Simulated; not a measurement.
# The cost of calculations on C4H4F

C4H4F (SMILES [CH2-]C1=CC1F) has 9 atoms, and is taken here with a charge of −1 and with spin multiplicity 1. A run at the CCSD(T)/def2-SVPD level (135 basis functions) finished in 36 s, on 2 threads of an Intel Xeon at 2.5 GHz (Skylake/Cascade Lake). Every run below took under a minute.

Neighbour distances: C–F 1.47 Å, C–C 1.37 to 1.47 Å, C–H 1.09 to 1.10 Å. Single points, run with an electronic-structure code. Hardware for each run: 2 threads of an Intel Xeon at 2.5 GHz (Skylake/Cascade Lake).
- MP2 (def2-TZVPPD, 256 functions; 5 frozen orbitals): 14 s; energy −254.13215 hartree, correlation energy −0.92224 hartree
- CCSD(T) (def2-SVPD, 135 functions; 5 frozen orbitals): 36 s; energy −253.75447 hartree, correlation energy −0.82799 hartree

No cost ratio is given, since the runs differ in settings.

Another geometry was used too. Neighbour distances: C–F 1.52 Å, C–C 1.34 to 1.47 Å, C–H 1.07 to 1.09 Å. Single point, run with an electronic-structure code. Settings: def2-SVPD (135 functions); no search from other starts. r²SCAN-D4 took 3.3 s on 2 threads of an Intel Xeon at 2.5 GHz (Skylake/Cascade Lake). Result: energy −254.27199 hartree.

The CCSD(T)/def2-SVPD run was launched with `dft run input.yaml --threads 2 --pin off --max-ram 4350MiB --events-out events.jsonl --progress --plain --runs-dir runs`.

Times are wall-clock times, each measured once on a host shared with other jobs, which makes it rough. The program was a development build of December 2026, and later builds may differ in speed. Unless noted, its times include a search for a lower state from other starts. The results hold for the settings shown, and need not be converged.
